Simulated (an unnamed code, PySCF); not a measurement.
# C4H10P2S: results and run times by method

C4H10P2S (SMILES PP1CCSCC1) has 17 atoms, and is taken here as neutral and with spin multiplicity 1. A run at the CCSD(T)/def2-SVP level (160 basis functions) took 49 s in the unnamed code, on 4 threads of an Arm Neoverse V1.

Neighbour distances include: P–P 2.27 Å, C–S 1.83 Å, C–P 1.88 Å, C–C 1.53 Å. Single points, computed with the unnamed code. Hardware for each run: 4 threads of an Arm Neoverse V1.

| Method | Basis | Energy (hartree) | Correlation energy (hartree) | Wall time | Notes |
| --- | --- | --- | --- | --- | --- |
| MP2 | def2-TZVPP (390 functions) | −1237.55838 | −1.17620 | 17 s | 19 frozen orbitals |
| CCSD(T) | def2-SVP (160 functions) | −1236.90086 | −1.06484 | 49 s | 19 frozen orbitals |

No cost ratio is given, since the runs differ in settings.

Another geometry was used too. Neighbour distances include: P–P 2.17 Å, C–S 1.82 Å, C–P 1.87 Å, C–C 1.52 Å. NMR calculation with field gradients, computed with PySCF 2.14.0 (with in-house routines). Settings: pcSseg-1 (190 functions); density fitting; PBE0. Result: mean C shielding 152.6 ppm, mean H shielding 29.37 ppm, HOMO–LUMO gap 6.49 eV.

Another geometry was used too. Neighbour distances include: P–P 2.17 Å, C–S 1.83 Å, C–P 1.87 Å, C–C 1.52 Å. Single point, run with the unnamed code. Settings: def2-SVP (160 functions); no search from other starts. r²SCAN-D4 took 3.0 s on 4 threads of an Arm Neoverse V1. Result: energy −1238.71272 hartree.

The CCSD(T)/def2-SVP run was launched with `dft run input.yaml --threads 4 --pin off --max-ram 7830MiB --events-out events.jsonl --progress --plain --runs-dir runs`.

Each time is the wall time of a single run on a shared host, where other jobs can slow it. The times of the unnamed code are those of a development build of December 2026. Unless noted, its times include a search for a lower state from other starts. The results hold for the settings shown, and need not be converged.
